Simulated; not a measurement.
# C5H4Cl2O: results and run times by method

C5H4Cl2O (SMILES ClC1=COC(Cl)=CC1) has 12 atoms, and is taken here as neutral and with spin multiplicity 1. A run at the CCSD(T)/def2-SVP level (140 basis functions) took 7.5 s, on 4 threads of an Intel Xeon 6975P-C (Granite Rapids). Every run below took under ten seconds.

Neighbour distances: C–Cl 1.73 to 1.74 Å, C–O 1.36 to 1.37 Å, C–C 1.34 to 1.51 Å, C–H 1.09 to 1.11 Å. Single points, computed with an electronic-structure code. Hardware for each run: 4 threads of an Intel Xeon 6975P-C (Granite Rapids).
- MP2 (def2-TZVPP, 326 functions; 16 frozen orbitals): 5.7 s; energy −1186.99831 hartree, correlation energy −1.39580 hartree
- CCSD(T) (def2-SVP, 140 functions; 16 frozen orbitals): 7.5 s; energy −1186.17782 hartree, correlation energy −1.19752 hartree

No cost ratio is given, since the runs differ in settings.

Another geometry was used too. Neighbour distances: C–Cl 1.72 Å, C–O 1.36 to 1.37 Å, C–C 1.33 to 1.51 Å, C–H 1.08 to 1.10 Å. Single point, run with an electronic-structure code. Settings: def2-SVP (140 functions); no search from other starts. r²SCAN-D4 took 0.94 s on 4 threads of an Intel Xeon 6975P-C (Granite Rapids). Result: energy −1187.82371 hartree.

The CCSD(T)/def2-SVP run was launched with `dft run input.yaml --threads 4 --pin off --max-ram 7830MiB --events-out events.jsonl --progress --plain --runs-dir runs`.

Each time is the wall time of a single run on a shared host, where other jobs can slow it. The times of the program are those of a development build of December 2026. Unless noted, its times include a search for a lower state from other starts. The results hold for the settings shown, and need not be converged.
